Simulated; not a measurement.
# The cost of calculations on C4H6ClGeN

C4H6ClGeN (SMILES Clc1ccc[n]1[GeH3]) has 13 atoms, and is taken here as neutral and with spin multiplicity 1. A run at the CCSD(T)/def2-SVP level (150 basis functions) needed 68 s, on 2 threads of an Arm Neoverse V2. Every run below took under five minutes.

Neighbour distances include: Ge–N 1.89 Å, C–Cl 1.73 Å, C–N 1.38 to 1.39 Å, C–C 1.38 to 1.43 Å. Single points, computed with an electronic-structure code. Each one ran with 2 threads of an Arm Neoverse V2.

| Method | Basis | Energy (hartree) | Correlation energy (hartree) | Wall time | Notes |
| --- | --- | --- | --- | --- | --- |
| MP2 | def2-TZVPP (329 functions) | −2745.64142 | −1.29208 | 17 s | 19 frozen orbitals |
| CCSD(T) | def2-SVP (150 functions) | −2744.83796 | −1.14084 | 68 s | 19 frozen orbitals |

No ratio is drawn from the two times, since the runs differ in settings.

Another geometry was used too. Neighbour distances include: Ge–N 1.84 Å, C–Cl 1.71 Å, C–N 1.36 to 1.37 Å, C–C 1.36 to 1.42 Å. Single point, computed with an electronic-structure code. Settings: def2-SVP (150 functions); no search from other starts. r²SCAN-D4 took 4.2 s on 2 threads of an Arm Neoverse V2. Result: energy −2747.26141 hartree, HOMO–LUMO gap 5.16 eV.

The CCSD(T)/def2-SVP run was launched with `dft run input.yaml --threads 2 --pin off --max-ram 5220MiB --events-out events.jsonl --progress --plain --runs-dir runs`.

Times are wall-clock times, each measured once on a shared host, where other jobs can slow it. The times of the program are those of a development build of December 2026. Unless noted, its times include a search for a lower state from other starts. Results belong to these settings; their convergence is not shown here.
